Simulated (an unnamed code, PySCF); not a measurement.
# How long does CCSD(T) take for C4H12AlN?

C4H12AlN (SMILES C[NH+]([AlH3-])C1CC1) has 18 atoms, and is taken here as neutral and with spin multiplicity 1. A run at the CCSD(T)/def2-SVP level (148 basis functions) needed 23 s in the unnamed code, on 4 threads of an Arm Neoverse V2.

Neighbour distances include: Al–N 2.09 Å, C–N 1.47 to 1.48 Å, C–C 1.50 to 1.52 Å, Al–H 1.62 Å. Single points, run with the unnamed code. Each run used 4 threads of an Arm Neoverse V2.
- MP2 (def2-TZVPP, 365 functions; 10 frozen orbitals): 8.4 s; energy −455.87639 hartree, correlation energy −1.00455 hartree
- CCSD(T) (def2-SVP, 148 functions; 10 frozen orbitals): 23 s; energy −455.48484 hartree, correlation energy −0.92652 hartree

No cost ratio is given, since the runs differ in settings.

Another geometry was used too. Neighbour distances include: Al–N 2.05 Å, C–N 1.44 to 1.46 Å, C–C 1.49 to 1.50 Å, Al–H 1.57 Å. TDDFT calculation with polarisability, computed with PySCF 2.14.0 (with in-house routines). Settings: 6-311+G(2d,p) (242 functions); density fitting; PBE0 (3 singlets). Result: lowest singlet excitation 6.18 eV, HOMO–LUMO gap 7.19 eV.

Another geometry was used too. Neighbour distances include: Al–N 2.06 Å, C–N 1.44 to 1.46 Å, C–C 1.50 Å, Al–H 1.57 to 1.58 Å. Single point, computed with the unnamed code. Settings: def2-SVP (148 functions); no search from other starts. r²SCAN-D4 took 1.9 s on 4 threads of an Arm Neoverse V2. Result: energy −456.39725 hartree.

The CCSD(T)/def2-SVP run was launched with `dft run input.yaml --threads 4 --pin off --max-ram 7830MiB --events-out events.jsonl --progress --plain --runs-dir runs`.

Times are wall-clock times, each measured once on a shared host, where other jobs can slow it. The unnamed code was a development build of December 2026, and later builds may differ in speed. Unless noted, its times include a search for a lower state from other starts. Results belong to these settings; their convergence is not shown here.
